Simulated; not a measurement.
# What PBE and r²SCAN cost for PtZnF6

The system is a crystal of composition PtZnF6. A relaxation of cell and atoms at the r²SCAN level (8 atoms, 5×5×5 k mesh) took 98 s, on 2 threads of an Arm Neoverse V1, building on an earlier run. Every run below took under five minutes.

Starting cell: 8 atoms, space group R-3, edges of 4.937, 4.937 and 5.370 Å, angles of 117.4°, 117.4° and 60°, 12.01 Å³ per atom. Relaxation of cell and atoms, computed with an electronic-structure code. Further output: DOS, Bader charges, populations and fields on a grid. Settings: plane waves to 500 eV with PAW; a 5×5×5 k mesh; no spin polarisation; started from an earlier run. r²SCAN took 98 s on 2 threads of an Arm Neoverse V1. Result: relaxed volume 12.30 Å³/atom, gap 2.77 eV.

Starting cell: 8 atoms, space group R-3, edges of 5.408 Å, angles of 54.5°, 12.20 Å³ per atom. Relaxation of cell and atoms, computed with an electronic-structure code. Settings: plane waves to 420 eV with PAW; a 6×6×6 k mesh; no spin polarisation. PBE took 56 s on 1 thread of an Arm Neoverse V2. Result: relaxed volume 13.16 Å³/atom, gap 2.02 eV.

The r²SCAN run was launched with `dft run input.yaml --threads 2 --pin off --max-ram 3584MiB --backend cpu --events-out ev --progress --plain --runs-dir out`.

Each time is the wall time of a single run on a host shared with other jobs, which makes it rough. The times of the program are those of a development build of December 2026. Gaps are read on the k mesh, which can miss the band edges. Results belong to these settings; their convergence is not shown here.
